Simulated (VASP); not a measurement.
# The cost of calculations on Ga3H

The system is a crystal of composition Ga3H. A run at the r²SCAN level (4 atoms, 7×7×7 k mesh) needed 1.8 min in VASP, with 1 MPI rank on an AMD EPYC 7R13 (Zen 3). Every run below took under five minutes.

Cell: 4 atoms, space group Pm-3m, edges of 3.817 Å, angles of 90°, 13.90 Å³ per atom. Single points, run with VASP 6.6.1. Settings: no spin polarisation.

| Method | Basis | k mesh | Gap (eV) | Pressure (GPa) | Wall time | Hardware | Notes |
| --- | --- | --- | --- | --- | --- | --- | --- |
| PBEsol | PAW (Ga_d, H), 500 eV | 5×5×5 | none | 4.4 | 9.8 s | 1 MPI rank, Intel Xeon |  |
| r²SCAN | PAW (Ga_d, H), 550 eV | 7×7×7 | none | 5.1 | 1.8 min | 1 MPI rank, AMD EPYC 7R13 (Zen 3) | also fields on a grid |

No cost ratio is given, since the runs differ in hardware and settings. The time of r²SCAN includes a first step with PBE, which took 23 s.

Each step of the r²SCAN run was launched with `mpirun -np 1 vasp_std > vasp.out`.

Times are wall-clock times, each measured once on a shared host, where other jobs can slow it. Results belong to these settings; their convergence is not shown here.
